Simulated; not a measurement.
# How long does RPA@PBE take for C4H16F2MnN4?

C4H16F2MnN4 has 27 atoms, and is taken here as neutral and with spin multiplicity 6, which need not be its ground state. A run at the RPA@PBE/def2-TZVP level (451 basis functions) needed 27 s, on one NVIDIA H100 GPU and 2 threads of an AMD EPYC 7R13 (Zen 3), building on an earlier run.

Neighbour distances include: Mn–F 1.98 Å, Mn–N 2.30 to 2.38 Å, C–N 1.46 Å, C–C 1.52 Å. Single points, computed with an electronic-structure code. Settings: unrestricted; no search from other starts. Each one ran with one NVIDIA H100 GPU and 2 threads of an AMD EPYC 7R13 (Zen 3).

| Method | Basis | Energy (hartree) | Correlation energy (hartree) | Dipole (D) | Wall time | Notes |
| --- | --- | --- | --- | --- | --- | --- |
| PBE-D4 | def2-TZVP (451 functions) | −1731.26159 | – | 0.51 | 16 s | density fitting; started from an earlier run; also forces |
| revPBE-D4 | def2-TZVP (451 functions) | −1731.92684 | – | – | 17 s | density fitting; started from an earlier run |
| r²SCAN-D4 | def2-TZVP (451 functions) | −1731.85229 | – | – | 21 s | density fitting; started from an earlier run |
| HF | 6-31G (149 functions) | −1727.16987 | – | – | 18 s |  |
| B3LYP-D4 | 6-31G (149 functions) | −1731.73214 | – | – | 20 s |  |
| PBE0-D4 | def2-TZVP (451 functions) | −1731.33127 | – | – | 18 s | density fitting; started from an earlier run |
| B2PLYP | def2-TZVP (451 functions) | −1731.51569 | – | – | 17 s | 15 frozen orbitals; density fitting; started from an earlier run |
| MP2 | def2-TZVP (451 functions) | −1730.11957 | −2.42520 | – | 22 s | 15 frozen orbitals; started from an earlier run |
| RPA@PBE | def2-TZVP (451 functions) | −1731.34128 | −3.82824 | – | 27 s | 15 frozen orbitals; started from an earlier run |

No ratio to PBE-D4/def2-TZVP is drawn for the higher levels, since the runs differ in settings. A busy host probably lengthened these runs.

The RPA@PBE/def2-TZVP run was launched with `dft run in.yaml --threads 2 --pin off --events-out ev --progress --plain --max-ram 32768MiB --backend cuda --devices 0, --max-vram 18GiB`.

Times are wall-clock times, each measured once on a host shared with other jobs, which makes it rough. Other jobs may have used the GPU too. The program was a development build of December 2026, and later builds may differ in speed. The results hold for the settings shown, and need not be converged.
